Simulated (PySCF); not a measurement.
# C2H9GeNS: results and run times by method

C2H9GeNS (SMILES C[NH][GeH2][S]C) has 14 atoms, and is taken here as neutral and with spin multiplicity 1. A TDDFT calculation at the B3LYP/def2-SVPD level (197 basis functions) finished in 24 s in PySCF, on 1 thread of an Arm Neoverse V1. Every run below took under a minute.

Neighbour distances include: Ge–S 2.22 Å, Ge–N 1.83 Å, C–S 1.82 Å, C–N 1.44 Å. TDDFT calculation with polarisability, run with PySCF 2.14.0 (with in-house routines). Settings: def2-SVPD (197 functions); density fitting; continuum solvent, tetrahydrofuran. B3LYP (6 singlets) took 24 s on 1 thread of an Arm Neoverse V1. Result: lowest singlet excitation 5.44 eV, HOMO–LUMO gap 6.43 eV.

Another geometry was used too. Neighbour distances include: Ge–S 2.20 Å, Ge–N 1.83 Å, C–S 1.83 Å, C–N 1.45 Å. TDDFT calculation with polarisability, computed with PySCF 2.14.0 (with in-house routines). Settings: def2-SVPD (197 functions); density fitting. PBE0 (6 singlets and 2 triplets) took 27 s on 1 thread of an Arm Neoverse V2. Result: lowest singlet excitation 5.62 eV, HOMO–LUMO gap 6.98 eV.

Times are wall-clock times, each measured once on a host shared with other jobs, which makes it rough. The results hold for the settings shown, and need not be converged.
